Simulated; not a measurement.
Cd16HS16 at 3 levels of theory: results, times and hardware

The system is a supercell of composition Cd16HS16 with a charge of −1 per cell. A run at the HSE06 level (33 atoms, 1×1×1 shifted k mesh) took 82 s, on 8 threads of an Arm Neoverse V2, building on an earlier run. Every run below took under five minutes.

Cell: 33 atoms, edges of 8.328, 8.328 and 13.535 Å, angles of 90°, 90° and 120°, 24.63 Å³ per atom. Single points with forces, computed with an electronic-structure code. Settings: a 1×1×1 shifted k mesh; no spin polarisation. Each run used 8 threads of an Arm Neoverse V2.

Method  Basis                         Gap (eV)  Largest force (eV/Å)  Wall time  Notes
PBE     PAW (an earlier set), 550 eV  1.65      0.027                 9.6 s
r²SCAN  PAW (an earlier set), 500 eV  1.92      0.240                 12 s
HSE06   PAW (an earlier set), 420 eV  –         0.352                 82 s       started from an earlier run; also populations and analysis of states

No ratio to PBE is drawn for r²SCAN or HSE06, since the runs differ in settings. At one k point in this cell, the results of HSE06 may be off.

The HSE06 run was launched with:
    dft run input.yaml --threads 8 --pin off --max-ram 18841MiB --backend cpu --events-out ev --progress --plain --runs-dir out

Times are wall-clock times, each measured once on a host shared with other jobs, which makes it rough. The program was a development build of December 2026, and later builds may differ in speed. Gaps lie between the cell's highest filled and lowest empty level on the k mesh. The 1×1×1 mesh is coarse, and a denser one would cost more. Results belong to these settings; their convergence is not shown here.
